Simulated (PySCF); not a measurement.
# What RPA@PBE and G₀W₀@PBE0 cost for C3H4Se

The system is C3H4Se in a periodic box. A run at the G₀W₀@PBE0 level (8 atoms, 1×1×1 k mesh) finished in 46 s in PySCF, on 2 threads of an Intel Xeon at 2.7 GHz, building on an earlier run.

Cell: 8 atoms, edges of 13.000, 12.000 and 12.000 Å, angles of 90°. Single points, run with PySCF 2.14.0. Settings: Gaussian basis 6-31g* (all-electron); a 1×1×1 k mesh; no spin polarisation; integrals read from an earlier run. Each one ran with 2 threads of an Intel Xeon at 2.7 GHz.
- RPA@PBE (12 frozen bands; time includes a second solve with a finite-size correction): 55 s; correlation energy −3.254 eV/atom
- G₀W₀@PBE0 (12 frozen bands): 46 s; gap 7.50 eV

No ratio is drawn from the two times, because of a start from an earlier run. The 7.50 eV of G₀W₀@PBE0 is a quasiparticle gap; its starting point has 3.70 eV.

The G₀W₀@PBE0 run was launched with `OMP_NUM_THREADS=2 python -u run.py > log`.

Each time is the wall time of a single run on a shared host, where other jobs can slow it. Gaps lie between the cell's highest filled and lowest empty level on the k mesh. Results belong to these settings; their convergence is not shown here.
